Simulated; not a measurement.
# The cost of calculations on Si3NH6

Si3NH6 has 10 atoms, and is taken here with a charge of +1 and with spin multiplicity 1. A run at the r²SCAN-D4/def2-SVP level (98 basis functions) needed 1.4 s, on 1 thread of an Intel Xeon 6975P-C (Granite Rapids). Every run below took under ten seconds.

Neighbour distances: Si–Si 2.28 Å, Si–N 1.75 to 1.79 Å, Si–H 1.46 to 1.47 Å. No bond of normal length joins Si3NH4, H and H, which come within 0.79 Å. Single points, run with an electronic-structure code. Each one ran with 1 thread of an Intel Xeon 6975P-C (Granite Rapids).

| Method | Basis | Energy (hartree) | HOMO–LUMO gap (eV) | Wall time | Notes |
| --- | --- | --- | --- | --- | --- |
| r²SCAN-D4 | def2-SVP (98 functions) | −926.07738 | 2.95 | 1.4 s | no search from other starts |
| HF | STO-3G (38 functions) | −913.83593 | – | 0.16 s |  |

No ratio is drawn from the two times, since the runs differ in settings.

The r²SCAN-D4/def2-SVP run was launched with `dft run input.yaml --threads 1 --pin off --max-ram 2610MiB --events-out events.jsonl --progress --plain --runs-dir runs`.

Times are wall-clock times, each measured once on a shared host, where other jobs can slow it. The program was a development build of December 2026, and later builds may differ in speed. Unless noted, its times include a search for a lower state from other starts. Results belong to these settings; their convergence is not shown here.
